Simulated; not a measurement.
# How long does r²SCAN take for Ti4H3?

The system is a crystal of composition Ti4H3. A relaxation of cell and atoms at the r²SCAN level (7 atoms, 10×10×8 k mesh) needed 3.2 min, on 1 thread of an Arm Neoverse V2. Every run below took under five minutes.

Starting cell: 7 atoms, space group P-42m, edges of 4.221, 4.221 and 4.369 Å, angles of 90°, 11.12 Å³ per atom. Relaxations of cell and atoms, run with an electronic-structure code. Settings: a 10×10×8 k mesh; no spin polarisation.

| Method | Basis | Relaxed volume (Å³/atom) | Gap (eV) | Wall time | Hardware | Notes |
| --- | --- | --- | --- | --- | --- | --- |
| PBE | PAW, 420 eV | 11.20 | none | 47 s | 1 thread, Intel Xeon 6975P-C (Granite Rapids) |  |
| r²SCAN | PAW, 500 eV | 11.10 | none | 3.2 min | 1 thread, Arm Neoverse V2 | also fields on a grid |

No cost ratio is given, since the runs differ in hardware and settings.

The r²SCAN run was launched with `dft run input.yaml --threads 1 --pin off --max-ram 2560MiB --backend cpu --events-out ev --progress --plain --runs-dir out`.

Times are wall-clock times, each measured once on a host shared with other jobs, which makes it rough. The times of the program are those of a development build of December 2026. Results belong to these settings; their convergence is not shown here.
